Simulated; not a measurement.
# How long does CCSD(T) take for Ge3S3?

Ge3S3 has 6 atoms, and is taken here as neutral and with spin multiplicity 1. A run at the CCSD(T)/def2-SVP level (150 basis functions) finished in 32 s, on 4 threads of an Arm Neoverse V1, building on an earlier run.

Neighbour distances: Ge–S 2.19 to 2.51 Å. Single points, run with an electronic-structure code. Settings: no search from other starts. Hardware for each run: 4 threads of an Arm Neoverse V1.

| Method | Basis | Energy (hartree) | Correlation energy (hartree) | HOMO–LUMO gap (eV) | Dipole (D) | Wall time | Notes |
| --- | --- | --- | --- | --- | --- | --- | --- |
| PBE-D4 | def2-TZVP (255 functions) | −7424.39757 | – | 2.26 | 1.38 | 5.0 s | started from an earlier run; also forces |
| r²SCAN-D4 | def2-TZVP (255 functions) | −7425.70747 | – | 2.45 | – | 12 s | started from an earlier run |
| HF | STO-3G (81 functions) | −7334.87716 | – | 8.73 | – | 0.70 s |  |
| HSE06-D4 | def2-TZVP (255 functions) | −7424.60788 | – | 2.98 | – | 11 s | started from an earlier run |
| PBE0-D4 | def2-TZVP (255 functions) | −7424.62637 | – | 3.72 | – | 13 s | started from an earlier run |
| B2PLYP | def2-TZVP (255 functions) | −7424.32612 | – | – | – | 15 s | 42 frozen orbitals; started from an earlier run |
| MP2 | def2-TZVP (255 functions) | −7420.08446 | −1.20258 | – | – | 11 s | 42 frozen orbitals; started from an earlier run |
| RPA@PBE | def2-TZVP (255 functions) | −7420.62231 | −1.86535 | – | – | 10 s | 42 frozen orbitals; started from an earlier run |
| CCSD(T) | def2-SVP (150 functions) | −7418.74574 | −1.07296 | – | – | 32 s | 42 frozen orbitals; started from an earlier run |

No ratio to PBE-D4/def2-TZVP is drawn for the higher levels, since the runs differ in settings.

The CCSD(T)/def2-SVP run was launched with `dft run in.yaml --threads 4 --pin off --events-out ev --progress --plain --max-ram 4787MiB`.

Each time is the wall time of a single run on a shared host, where other jobs can slow it. The times of the program are those of a development build of December 2026. Results belong to these settings; their convergence is not shown here.
